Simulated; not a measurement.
# Timings for C3H7ClGe: r²SCAN, CCSD(T) and more

C3H7ClGe (SMILES C=C[CH2][GeH2][Cl]) has 12 atoms, and is taken here as neutral and with spin multiplicity 1. A run at the CCSD(T)/def2-SVP level (127 basis functions) needed 26 s, on 2 threads of an Intel Xeon at 2.7 GHz.

Neighbour distances include: Ge–Cl 2.19 Å, Ge–C 1.98 Å, C–C 1.34 to 1.50 Å, Ge–H 1.54 Å. Single points, computed with an electronic-structure code. Hardware for each run: 2 threads of an Intel Xeon at 2.7 GHz.

| Method | Basis | Energy (hartree) | Correlation energy (hartree) | Wall time | Notes |
| --- | --- | --- | --- | --- | --- |
| MP2 | def2-TZVPP (281 functions) | −2653.57301 | −0.94530 | 14 s | 17 frozen orbitals |
| CCSD(T) | def2-SVP (127 functions) | −2652.92506 | −0.84958 | 26 s | 17 frozen orbitals |

No ratio is drawn from the two times, since the runs differ in settings.

Another geometry was used too. Neighbour distances include: Ge–Cl 2.10 Å, Ge–C 2.00 Å, C–C 1.32 to 1.49 Å, Ge–H 1.51 to 1.52 Å. Single point, computed with an electronic-structure code. Settings: def2-SVP (127 functions); no search from other starts. r²SCAN-D4 took 2.5 s on 2 threads of an Intel Xeon at 2.7 GHz. Result: energy −2655.14728 hartree.

The CCSD(T)/def2-SVP run was launched with `dft run input.yaml --threads 2 --pin off --max-ram 4350MiB --events-out events.jsonl --progress --plain --runs-dir runs`.

Times are wall-clock times, each measured once on a host shared with other jobs, which makes it rough. The times of the program are those of a development build of December 2026. Unless noted, its times include a search for a lower state from other starts. Results belong to these settings; their convergence is not shown here.
